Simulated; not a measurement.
What LDA and r²SCAN cost for Ti6CoN8

The system is a supercell of composition Ti6CoN8. A run at the r²SCAN level (15 atoms, 4×4×4 k mesh) took 44 s, on 8 threads of an Intel Xeon Platinum 8488C (Sapphire Rapids). Every run below took under a minute.

Cell: 15 atoms, edges of 6.006 Å, angles of 60°, 10.21 Å³ per atom. Single points with forces, run with an electronic-structure code. Settings: a 4×4×4 k mesh; spin-polarised. Each one ran with 8 threads of an Intel Xeon Platinum 8488C (Sapphire Rapids).

Method  Basis                         Gap (eV)  Largest force (eV/Å)  Net moment (μB)  Wall time
LDA     PAW (an earlier set), 420 eV  none      0.269                 2.25             21 s
PBEsol  PAW (an earlier set), 420 eV  none      0.105                 2.28             17 s
r²SCAN  PAW (an earlier set), 500 eV  none      0.297                 2.34             44 s

No ratio to LDA is drawn for r²SCAN, since the runs differ in settings.

The r²SCAN run was launched with:
    dft run input.yaml --threads 8 --pin off --max-ram 19783MiB --backend cpu --events-out ev --progress --plain --runs-dir out

Each time is the wall time of a single run on a host shared with other jobs, which makes it rough. The program was a development build of December 2026, and later builds may differ in speed. With spin, its times can include a search for a lower state. Some runs may not have reached the lowest state. Results belong to these settings; their convergence is not shown here.
